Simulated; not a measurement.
# CH4BrGaO: results and run times by method

CH4BrGaO (SMILES O[CH2][GaH][Br]) has 8 atoms, and is taken here as neutral and with spin multiplicity 1. A run at the CCSD(T)/def2-TZVPP level (214 basis functions) finished in 2.6 min, on 4 threads of an Arm Neoverse V1. Every run below took under five minutes.

Neighbour distances include: Ga–Br 2.31 Å, Ga–C 1.97 Å, C–O 1.42 Å, Ga–H 1.56 Å. Single points, computed with an electronic-structure code. Each run used 4 threads of an Arm Neoverse V1.

| Method | Basis | Energy (hartree) | Correlation energy (hartree) | HOMO–LUMO gap (eV) | Dipole (D) | Wall time | Notes |
| --- | --- | --- | --- | --- | --- | --- | --- |
| LDA | def2-TZVPP (214 functions) | −4607.32504 | – | 4.13 | – | 1.1 s |  |
| BLYP-D4 | def2-TZVPP (214 functions) | −4614.90260 | – | 4.19 | – | 2.0 s |  |
| B97M-V | def2-TZVPP (214 functions) | −4613.97592 | – | 4.73 | – | 9.5 s |  |
| r²SCAN-D4 | def2-TZVPP (214 functions) | −4614.74593 | – | 4.81 | 2.61 | 4.7 s | also forces |
| HSE06-D4 | def2-TZVPP (214 functions) | −4614.15542 | – | 5.53 | – | 3.4 s |  |
| LC-ωPBE | def2-TZVPP (214 functions) | −4614.16004 | – | 11.04 | – | 2.5 s |  |
| PBE0-D4 | def2-TZVPP (214 functions) | −4614.15752 | – | 6.30 | – | 3.2 s |  |
| B2PLYP | def2-TZVPP (214 functions) | −4613.99717 | – | – | – | 5.5 s | 20 frozen orbitals |
| MP2 | def2-QZVPP (412 functions) | −4612.41889 | −1.50906 | – | – | 20 s | 20 frozen orbitals |
| RPA@PBE | def2-TZVPP (214 functions) | −4612.15813 | −1.40971 | – | – | 4.5 s | 20 frozen orbitals |
| CCSD(T) | def2-TZVPP (214 functions) | −4611.77921 | −0.96443 | – | – | 2.6 min | 20 frozen orbitals |

At the same numerical settings on the same kind of machine, B2PLYP/def2-TZVPP took about 4.8 times as long as LDA/def2-TZVPP, RPA@PBE/def2-TZVPP about 3.9 times and CCSD(T)/def2-TZVPP about 130 times. No ratio to LDA/def2-TZVPP is drawn for r²SCAN-D4/def2-TZVPP or MP2/def2-QZVPP, since the runs differ in settings.

The CCSD(T)/def2-TZVPP run was launched with `dft run in.yaml --threads 4 --pin off --events-out ev --progress --plain --max-ram 10444MiB`.

Each time is the wall time of a single run on a shared host, where other jobs can slow it. The times of the program are those of a development build of December 2026. Unless noted, its times include a search for a lower state from other starts. Results belong to these settings; their convergence is not shown here.
